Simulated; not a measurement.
Al2B3 at 9 levels of theory: results, times and hardware

Al2B3 has 5 atoms, and is taken here as neutral and with spin multiplicity 2. A run at the CCSD(T)/def2-TZVPP level (177 basis functions) took 45 s, on 4 threads of an Arm Neoverse V1, building on an earlier run. Every run below took under a minute.

Neighbour distances: Al–Al 2.58 Å, Al–B 2.02 to 2.43 Å, B–B 1.54 to 1.77 Å. Single points, run with an electronic-structure code. Settings: unrestricted; no search from other starts. Each one ran with 4 threads of an Arm Neoverse V1.

Method      Basis                       Energy (hartree)  Correlation energy (hartree)  Wall time  Notes
PBE-D4      def2-TZVP (167 functions)   −558.88667        –                             2.5 s      started from an earlier run
r²SCAN-D4   def2-TZVP (167 functions)   −559.15690        –                             6.5 s      started from an earlier run
HF          6-31G (53 functions)        −557.59390        –                             0.35 s
B3LYP-D4    6-31G (53 functions)        −559.20122        –                             1.2 s
PBE0-D4     def2-TZVP (167 functions)   −558.92652        –                             3.6 s      started from an earlier run
r²SCANh-D4  def2-TZVP (167 functions)   −559.14696        –                             7.5 s      started from an earlier run
MP2         def2-TZVP (167 functions)   −558.08517        −0.37901                      2.4 s      13 frozen orbitals; started from an earlier run
RPA@PBE     def2-TZVP (167 functions)   −558.37103        −0.73177                      3.4 s      13 frozen orbitals; started from an earlier run
CCSD(T)     def2-TZVPP (177 functions)  −558.16544        −0.45915                      45 s       13 frozen orbitals; started from an earlier run

No ratio to PBE-D4/def2-TZVP is drawn for the higher levels, because of different settings or a start from an earlier run. ⟨S²⟩ of the unrestricted determinant reaches 1.62, against 0.75 for a pure spin state. The T1 diagnostic reaches 0.080, so coupled cluster is less dependable here than usual.

The CCSD(T)/def2-TZVPP run was launched with:
    dft run in.yaml --threads 4 --pin off --events-out ev --progress --plain --max-ram 4787MiB

Each time is the wall time of a single run on a host shared with other jobs, which makes it rough. The times of the program are those of a development build of December 2026. The results hold for the settings shown, and need not be converged.
